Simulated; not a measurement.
# Mg8Ga17O32: results and run times by method

The system is a supercell of composition Mg8Ga17O32 with a charge of +2 per cell. A run at the r²SCAN level (57 atoms, 1×1×1 shifted k mesh) needed 6.1 s, on one NVIDIA GB300 GPU and 8 threads of an Arm Neoverse V2. Every run below took under a minute.

Cell: 57 atoms, edges of 8.360 Å, angles of 90°, 10.25 Å³ per atom. Single point with forces, populations and analysis of states, run with an electronic-structure code. Settings: plane waves to 500 eV with PAW; a 1×1×1 shifted k mesh; spin-polarised; symmetry off. r²SCAN took 6.1 s on one NVIDIA GB300 GPU and 8 threads of an Arm Neoverse V2. Result: gap 1.21 eV, largest force 0.182 eV/Å, net moment 1.00 μB.

Starting cell: 57 atoms, edges of 8.360 Å, angles of 90°, 10.25 Å³ per atom. Its atoms' positions may differ from those above. Relaxation of the atoms, run with an electronic-structure code. Further output: populations. Settings: plane waves to 420 eV with PAW; a 1×1×1 shifted k mesh; spin-polarised; symmetry off. PBEsol took 16 s on one NVIDIA GB300 GPU and 8 threads of an Arm Neoverse V2. Result: gap 0.58 eV, net moment 1.00 μB.

The r²SCAN run was launched with `dft run in.yaml --threads 8 --pin off --max-ram 118750MiB --runs-dir r --events-out ev --progress --plain --backend cuda --devices 0,`.

Each time is the wall time of a single run on a shared host, where other jobs can slow it. Other jobs may have used the GPU too. The times of the program are those of a development build of December 2026. With spin, its times can include a search for a lower state. Gaps lie between the cell's highest filled and lowest empty level on the k mesh. The 1×1×1 mesh is coarse, and a denser one would cost more. Results belong to these settings; their convergence is not shown here.
